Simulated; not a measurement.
# B65N63: results and run times by method

The system is a supercell of composition B65N63. A run at the HSE06 level (128 atoms, 1×1×1 shifted k mesh) took 22 s, on one NVIDIA H100 GPU and 4 threads of an AMD EPYC 7R13 (Zen 3), building on an earlier run. Every run below took under a minute.

Cell: 128 atoms, edges of 9.953, 9.953 and 12.991 Å, angles of 90°, 90° and 120°, 8.71 Å³ per atom. Single points with forces, run with an electronic-structure code. Settings: no spin polarisation. Each run used one NVIDIA H100 GPU and 4 threads of an AMD EPYC 7R13 (Zen 3).
- PBE (plane waves to 420 eV with PAW (an earlier set); 2×2×2 shifted mesh; started from an earlier run; also populations and analysis of states): 11 s; gap 1.37 eV, largest force 0.066 eV/Å
- r²SCAN (plane waves to 500 eV with PAW (an earlier set); 1×1×1 shifted mesh): 8.7 s; gap 1.86 eV, largest force 0.158 eV/Å
- HSE06 (plane waves to 420 eV with PAW (an earlier set); 1×1×1 shifted mesh; started from an earlier run; also populations and analysis of states): 22 s; gap 2.86 eV, largest force 0.433 eV/Å

No ratio to PBE is drawn for r²SCAN or HSE06, since the runs differ in settings.

Each time is the wall time of a single run on a shared host, where other jobs can slow it. Other jobs may have used the GPU too. The program was a development build of December 2026, and later builds may differ in speed. Gaps lie between the cell's highest filled and lowest empty level on the k mesh. The 1×1×1 mesh is coarse, and a denser one would cost more. Results belong to these settings; their convergence is not shown here.
